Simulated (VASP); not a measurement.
# Timings for Ti12PO23: PBE and r²SCAN

The system is a supercell of composition Ti12PO23 with a charge of −1 per cell. A run at the r²SCAN level (36 atoms, 3×3×2 k mesh) needed 9.6 min in VASP, on one NVIDIA H100 GPU and 4 MPI ranks on an AMD EPYC 7R13 (Zen 3).

Cell: 36 atoms, edges of 6.494, 6.494 and 8.872 Å, angles of 90°, 10.39 Å³ per atom. Single points with forces and stress, run with VASP 6.6.1. Settings: a 3×3×2 k mesh; no spin polarisation.
- PBE (plane waves to 520 eV with PAW (O, P, Ti_sv)): 15 min with 1 MPI rank on an Intel Xeon Platinum 8488C (Sapphire Rapids); largest force 0.069 eV/Å
- r²SCAN (plane waves to 580 eV with PAW (O, P, Ti_sv); also field gradients): 9.6 min on one NVIDIA H100 GPU and 4 MPI ranks on an AMD EPYC 7R13 (Zen 3); largest force 0.323 eV/Å

No cost ratio is given, since the runs differ in hardware and settings. The time of r²SCAN includes a first step with PBE, which took 4.1 min. A busy host probably lengthened the run of r²SCAN.

Each step of the r²SCAN run was launched with `mpirun -np 4 vasp_std > vasp.out`.

Times are wall-clock times, each measured once on a host shared with other jobs, which makes it rough. Other jobs may have used the GPU too. Results belong to these settings; their convergence is not shown here.
